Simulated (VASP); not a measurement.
# How long does HSE06 take for Ge5Si4C9?

The system is a slab of composition Ge5Si4C9. A run at the HSE06 level (18 atoms, 2×2×1 k mesh) needed 33 min in VASP, on one NVIDIA H100 GPU and 4 MPI ranks on an AMD EPYC 7R13 (Zen 3).

Cell: 18 atoms, edges of 9.473, 9.477 and 15.000 Å, angles of 90°, 90° and 120°. Single points with forces and stress, computed with VASP 6.6.1. Settings: plane waves to 520 eV with PAW (C, Ge_d, Si); no spin polarisation.

| Method | k mesh | Gap (eV) | Largest force (eV/Å) | Wall time | Hardware | Notes |
| --- | --- | --- | --- | --- | --- | --- |
| PBEsol | 3×3×1 | 2.29 | 0.062 | 20 min | 1 MPI rank, AMD EPYC (Zen 5) |  |
| HSE06 | 2×2×1 | 3.11 | 0.072 | 33 min | 1 × NVIDIA H100 + 4 MPI ranks, AMD EPYC 7R13 (Zen 3) | PRECFOCK = Fast |

No cost ratio is given, since the runs differ in hardware and settings. The time of HSE06 includes a first step with PBE, which took 4.0 min. A busy host probably lengthened the run of HSE06.

Each step of the HSE06 run was launched with `mpirun -np 4 vasp_std > vasp.out`.

Each time is the wall time of a single run on a shared host, where other jobs can slow it. Other jobs may have used the GPU too. Gaps lie between the cell's highest filled and lowest empty level on the k mesh. Results belong to these settings; their convergence is not shown here.
